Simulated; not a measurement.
# How long does CCSD(T) take for CH4FN2?

CH4FN2 (SMILES [NH-]NCF) has 8 atoms, and is taken here with a charge of −1 and with spin multiplicity 1. A run at the CCSD(T)/def2-SVPD level (115 basis functions) took 12 s, on 2 threads of an Arm Neoverse V1.

Neighbour distances include: C–F 1.52 Å, N–N 1.50 Å, C–N 1.43 Å, N–H 1.03 to 1.04 Å. Single points, computed with an electronic-structure code. Hardware for each run: 2 threads of an Arm Neoverse V1.

| Method | Basis | Energy (hartree) | Correlation energy (hartree) | HOMO–LUMO gap (eV) | Wall time | Notes |
| --- | --- | --- | --- | --- | --- | --- |
| PBE0 | def2-TZVPD (187 functions) | −249.61451 | – | 3.67 | 3.3 s | also forces |
| MP2 | def2-TZVPPD (219 functions) | −249.39291 | −0.87623 | – | 3.6 s | 4 frozen orbitals |
| CCSD(T) | def2-SVPD (115 functions) | −249.00741 | −0.77672 | – | 12 s | 4 frozen orbitals |

No ratio to PBE0/def2-TZVPD is drawn for MP2/def2-TZVPPD or CCSD(T)/def2-SVPD, since the runs differ in settings. The highest filled level lies above zero in at least one run, where the extra charge is then held only by the finite basis.

The CCSD(T)/def2-SVPD run was launched with `dft run input.yaml --threads 2 --pin off --max-ram 4350MiB --events-out events.jsonl --progress --plain --runs-dir runs`.

Each time is the wall time of a single run on a shared host, where other jobs can slow it. The program was a development build of December 2026, and later builds may differ in speed. Unless noted, its times include a search for a lower state from other starts. The results hold for the settings shown, and need not be converged.
